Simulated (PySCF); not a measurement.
# What revPBE and PBE0 cost for C5H8O4

C5H8O4 (SMILES COC(=O)C=C(O)OC) has 17 atoms, and is taken here as neutral and with spin multiplicity 1. An NMR calculation at the PBE0/pcSseg-1 level (193 basis functions) took 27 s in PySCF, on 1 thread of an Intel Xeon 6975P-C (Granite Rapids). Every run below took under a minute.

Neighbour distances: C–O 1.21 to 1.42 Å, C–C 1.35 to 1.46 Å, O–H 0.97 Å, C–H 1.08 to 1.09 Å. NMR calculation, run with PySCF 2.14.0 (with in-house routines). Settings: pcSseg-1 (193 functions); density fitting. PBE0 took 27 s on 1 thread of an Intel Xeon 6975P-C (Granite Rapids). Result: mean C shielding 80.3 ppm, mean H shielding 27.61 ppm, HOMO–LUMO gap 6.43 eV.

Another geometry was used too. Neighbour distances: C–O 1.21 to 1.42 Å, C–C 1.35 to 1.45 Å, O–H 0.97 Å, C–H 1.08 to 1.09 Å. NMR calculation, run with PySCF 2.14.0 (with in-house routines). Settings: pcSseg-1 (193 functions); density fitting. revPBE took 43 s on 1 thread of an Intel Xeon Platinum 8488C (Sapphire Rapids). Result: mean C shielding 78.2 ppm, mean H shielding 27.45 ppm, HOMO–LUMO gap 4.24 eV.

Times are wall-clock times, each measured once on a shared host, where other jobs can slow it. The results hold for the settings shown, and need not be converged.
